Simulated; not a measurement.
What PBE and CCSD(T) cost for Hg2F4

Hg2F4 has 6 atoms, and is taken here with a charge of +1 and with spin multiplicity 2. A run at the CCSD(T)/def2-SVP level (120 basis functions) needed 5.5 min, on 4 threads of an Arm Neoverse V1, building on an earlier run. Every run below took under ten minutes.

Neighbour distances: Hg–F 1.94 to 2.01 Å. No bond of normal length joins HgF2 and HgF2, which come within 2.37 Å. Single points, computed with an electronic-structure code. Settings: unrestricted; no search from other starts; core potential; started from an earlier run. Each run used 4 threads of an Arm Neoverse V1.

Method     Basis                      Energy (hartree)  Correlation energy (hartree)  Wall time  Notes
PBE-D4     def2-TZVP (210 functions)  −705.82876        –                             4.5 s      also forces
r²SCAN-D4  def2-TZVP (210 functions)  −706.09028        –                             11 s
PBE0-D4    def2-TZVP (210 functions)  −705.69763        –                             9.5 s
ωB97M-V    def2-TZVP (210 functions)  −705.80555        –                             67 s
ωB97X-V    def2-TZVP (210 functions)  −705.86261        –                             51 s
PBE-QIDH   def2-TZVP (210 functions)  −705.22579        –                             18 s       4 frozen orbitals
MP2        def2-TZVP (210 functions)  −704.34655        −1.81315                      10 s       4 frozen orbitals
CCSD(T)    def2-SVP (120 functions)   −703.43296        −1.42116                      5.5 min    4 frozen orbitals

No ratio to PBE-D4/def2-TZVP is drawn for the higher levels, since the runs differ in settings. The T1 diagnostic reaches 0.052, so coupled cluster is less dependable here than usual.

The CCSD(T)/def2-SVP run was launched with:
    dft run in.yaml --threads 4 --pin off --events-out ev --progress --plain --max-ram 4787MiB

Each time is the wall time of a single run on a host shared with other jobs, which makes it rough. The program was a development build of December 2026, and later builds may differ in speed. The results hold for the settings shown, and need not be converged.
